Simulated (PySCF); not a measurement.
# Timings for C8H9FO: mPW1PW91 and PBE0

C8H9FO (SMILES C=C1C(=C)C(OCC)=C1F) has 19 atoms, and is taken here as neutral and with spin multiplicity 1. An NMR calculation at the PBE0/pcSseg-1 level (215 basis functions) took 93 s in PySCF, on 1 thread of an Arm Neoverse N1.

Neighbour distances: C–F 1.32 Å, C–O 1.32 to 1.43 Å, C–C 1.33 to 1.51 Å, C–H 1.09 to 1.10 Å. NMR calculations, computed with PySCF 2.14.0 (with in-house routines). Settings: pcSseg-1 (215 functions); density fitting. Each one ran with 1 thread of an Arm Neoverse N1.

| Method | Mean C shielding (ppm) | Mean H shielding (ppm) | HOMO–LUMO gap (eV) | Wall time | Notes |
| --- | --- | --- | --- | --- | --- |
| PBE0 | 75.8 | 27.70 | 5.67 | 93 s | also field gradients and fields on a grid |
| mPW1PW91 | 74.8 | 27.76 | 5.67 | 72 s |  |

No ratio is drawn from the two times, since the runs differ in settings.

Times are wall-clock times, each measured once on a shared host, where other jobs can slow it. The results hold for the settings shown, and need not be converged.
